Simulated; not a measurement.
# How long does r²SCAN take for KSnH2OF?

KSnH2OF has 6 atoms, and is taken here as neutral and with spin multiplicity 1. A run at the r²SCAN-D4/def2-SVP level (88 basis functions) finished in 2.4 s, on 2 threads of an Arm Neoverse V1. Every run below took under ten seconds.

Neighbour distances include: K–Sn 3.13 Å, Sn–F 2.21 Å, Sn–O 2.16 Å, K–F 2.18 Å. Single points, run with an electronic-structure code. Each run used 2 threads of an Arm Neoverse V1.
- r²SCAN-D4 (def2-SVP, 88 functions; no search from other starts; core potential): 2.4 s; energy −990.33620 hartree
- HF (STO-3G, 52 functions): 0.48 s; energy −6729.38646 hartree

No cost ratio is given, since the runs differ in settings.

The r²SCAN-D4/def2-SVP run was launched with `dft run input.yaml --threads 2 --pin off --max-ram 4350MiB --events-out events.jsonl --progress --plain --runs-dir runs`.

Each time is the wall time of a single run on a host shared with other jobs, which makes it rough. The program was a development build of December 2026, and later builds may differ in speed. Unless noted, its times include a search for a lower state from other starts. The results hold for the settings shown, and need not be converged.
